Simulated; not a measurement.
# What PBE and PBE0 cost for Al3B

Al3B has 4 atoms, and is taken here as neutral and with spin multiplicity 3, which need not be its ground state. A run at the PBE0-D4/def2-TZVPD level (166 basis functions) needed 5.5 s, on 4 threads of an Arm Neoverse V1. Every run below took under ten seconds.

Neighbour distances: Al–B 1.98 to 2.06 Å. Single points, computed with an electronic-structure code. Settings: def2-TZVPD (166 functions); unrestricted; no search from other starts. Each one ran with 4 threads of an Arm Neoverse V1.
- PBE-D4 (started from an earlier run): 2.4 s; energy −751.61519 hartree
- r²SCAN-D4 (started from an earlier run): 6.0 s; energy −751.94018 hartree
- PBE0-D4: 5.5 s; energy −751.66986 hartree

No ratio to PBE-D4 is drawn for r²SCAN-D4 or PBE0-D4, because of different settings or a start from an earlier run.

The PBE0-D4 run was launched with `dft run in.yaml --threads 4 --pin off --events-out ev --progress --plain --max-ram 3916MiB`.

Each time is the wall time of a single run on a shared host, where other jobs can slow it. The program was a development build of December 2026, and later builds may differ in speed. The results hold for the settings shown, and need not be converged.
